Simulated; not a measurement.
# The cost of calculations on Ga8AsP7

The system is a periodic cell of composition Ga8AsP7. A run at the HSE06 level (64 atoms, 1×1×1 k mesh) needed 45 s, on one NVIDIA H100 GPU and 4 threads of an AMD EPYC 7R13 (Zen 3). Every run below took under a minute.

Cell: 64 atoms, space group P1, edges of 10.930 Å, angles of 90°, 20.40 Å³ per atom. Single points with forces, populations and analysis of states, run with an electronic-structure code. Settings: a 1×1×1 k mesh; no spin polarisation. Each run used one NVIDIA H100 GPU and 4 threads of an AMD EPYC 7R13 (Zen 3).
- r²SCAN (plane waves to 500 eV with PAW; also fields on a grid): 14 s; gap 1.77 eV, largest force 0.080 eV/Å
- HSE06 (plane waves to 420 eV with PAW): 45 s; gap 2.18 eV, largest force 0.076 eV/Å

No ratio is drawn from the two times, since the runs differ in settings.

The HSE06 run was launched with `dft run in.yaml --threads 4 --pin off --max-ram 42750MiB --runs-dir r --events-out ev --progress --plain --backend cuda --devices 0, --max-vram 37GiB`.

Times are wall-clock times, each measured once on a host shared with other jobs, which makes it rough. Other jobs may have used the GPU too. The times of the program are those of a development build of December 2026. Gaps are read on the k mesh, which can miss the band edges. Results belong to these settings; their convergence is not shown here.
